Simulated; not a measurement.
# C5H9BrO at 2 levels of theory: results, times and hardware

C5H9BrO (SMILES CC(C=O)CCBr) has 16 atoms, and is taken here as neutral and with spin multiplicity 1. A run at the r²SCAN-D4/def2-SVP level (161 basis functions) needed 2.2 s, on 4 threads of an Arm Neoverse V2.

Neighbour distances: C–Br 1.95 Å, C–O 1.20 Å, C–C 1.51 to 1.53 Å, C–H 1.09 to 1.11 Å. Single points, computed with an electronic-structure code. Each one ran with 4 threads of an Arm Neoverse V2.
- r²SCAN-D4 (def2-SVP, 161 functions; no search from other starts): 2.2 s; energy −2844.64600 hartree
- HF (STO-3G, 57 functions): 0.22 s; energy −2810.77001 hartree

No cost ratio is given, since the runs differ in settings.

The r²SCAN-D4/def2-SVP run was launched with `dft run input.yaml --threads 4 --pin off --max-ram 7830MiB --events-out events.jsonl --progress --plain --runs-dir runs`.

Each time is the wall time of a single run on a host shared with other jobs, which makes it rough. The times of the program are those of a development build of December 2026. Unless noted, its times include a search for a lower state from other starts. The results hold for the settings shown, and need not be converged.
